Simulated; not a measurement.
# The cost of calculations on C24H18O8S4

C24H18O8S4 has 54 atoms, and is taken here with a charge of +1 and with spin multiplicity 2. A run at the PBE0-D4/def2-SVP level (610 basis functions) took 17 s, on one NVIDIA H100 GPU and 2 threads of an AMD EPYC 7R13 (Zen 3).

Neighbour distances: C–S 1.73 to 1.76 Å, C–O 1.36 to 1.43 Å, C–C 1.38 to 1.52 Å, C–H 1.09 to 1.12 Å. Single points, computed with an electronic-structure code. Settings: def2-SVP (610 functions); unrestricted; no search from other starts; density fitting. Each run used one NVIDIA H100 GPU and 2 threads of an AMD EPYC 7R13 (Zen 3).

| Method | Energy (hartree) | Wall time | Notes |
| --- | --- | --- | --- |
| BLYP-D4 | −3117.71519 | 13 s | started from an earlier run |
| PBE-D4 | −3115.70682 | 11 s | started from an earlier run |
| PBE0-D4 | −3115.85379 | 17 s |  |

No ratio to PBE-D4 is drawn for PBE0-D4, since the runs differ in settings.

The PBE0-D4 run was launched with `dft run in.yaml --threads 2 --pin off --events-out ev --progress --plain --max-ram 32768MiB --backend cuda --devices 0, --max-vram 18GiB`.

Times are wall-clock times, each measured once on a shared host, where other jobs can slow it. Other jobs may have used the GPU too. The program was a development build of December 2026, and later builds may differ in speed. The results hold for the settings shown, and need not be converged.
